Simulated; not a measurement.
# Zn13H30Se13: results and run times by method

Zn13H30Se13 has 56 atoms, and is taken here as neutral and with spin multiplicity 1. A run at the PBE0-D4/def2-SVP level (969 basis functions) took 13 s, on one NVIDIA H100 GPU and 11 threads of an AMD EPYC 7R13 (Zen 3), building on an earlier run. Every run below took under a minute.

Neighbour distances: Zn–Se 2.42 to 2.81 Å, Zn–Zn 2.73 Å, Se–H 1.48 to 1.50 Å, Zn–H 1.55 to 1.75 Å. Single points, run with an electronic-structure code. Settings: def2-SVP (969 functions); no search from other starts; density fitting; started from an earlier run. Each one ran with one NVIDIA H100 GPU and 11 threads of an AMD EPYC 7R13 (Zen 3).

| Method | Energy (hartree) | HOMO–LUMO gap (eV) | Dipole (D) | Wall time | Notes |
| --- | --- | --- | --- | --- | --- |
| PBE-D4 | −54355.53708 | 3.58 | – | 5.5 s |  |
| r²SCAN-D4 | −54363.59777 | 4.09 | 10.04 | 8.5 s | also forces |
| PBE0-D4 | −54356.94620 | 5.47 | – | 13 s |  |

No ratio to PBE-D4 is drawn for r²SCAN-D4 or PBE0-D4, because of different settings or a start from an earlier run.

The PBE0-D4 run was launched with `dft run in.yaml --threads 11 --pin off --events-out ev --progress --plain --max-ram 110592MiB --backend cuda --devices 0, --max-vram 75GiB`.

Each time is the wall time of a single run on a shared host, where other jobs can slow it. The program was a development build of December 2026, and later builds may differ in speed. Results belong to these settings; their convergence is not shown here.
